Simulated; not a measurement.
Timings for C8H12BN5: PBE and PBE0

C8H12BN5 (SMILES C[N+](C)(C)C.N#C[B-](C#N)(C#N)C#N) has 26 atoms, and is taken here as neutral and with spin multiplicity 3, which need not be its ground state. A run at the PBE0-D4/def2-SVP level (256 basis functions) took 28 s, on 4 threads of an AMD EPYC 7B13 (Zen 3). Every run below took under a minute.

Neighbour distances: C–N 1.17 to 1.51 Å, B–C 1.58 to 1.61 Å, C–H 1.10 to 1.11 Å. No bond of normal length joins C4H12N and C4BN4, which come within 2.34 Å. Single points, run with an electronic-structure code. Settings: def2-SVP (256 functions); unrestricted; no search from other starts. Each one ran with 4 threads of an AMD EPYC 7B13 (Zen 3).

Method   Energy (hartree)  Wall time  Notes
PBE-D4   −609.23139        27 s       started from an earlier run
PBE0-D4  −609.26255        28 s

No ratio is drawn from the two times, since the runs differ in settings.

The PBE0-D4 run was launched with:
    dft run in.yaml --threads 4 --pin off --events-out ev --progress --plain --max-ram 6963MiB

Times are wall-clock times, each measured once on a shared host, where other jobs can slow it. The program was a development build of December 2026, and later builds may differ in speed. Results belong to these settings; their convergence is not shown here.
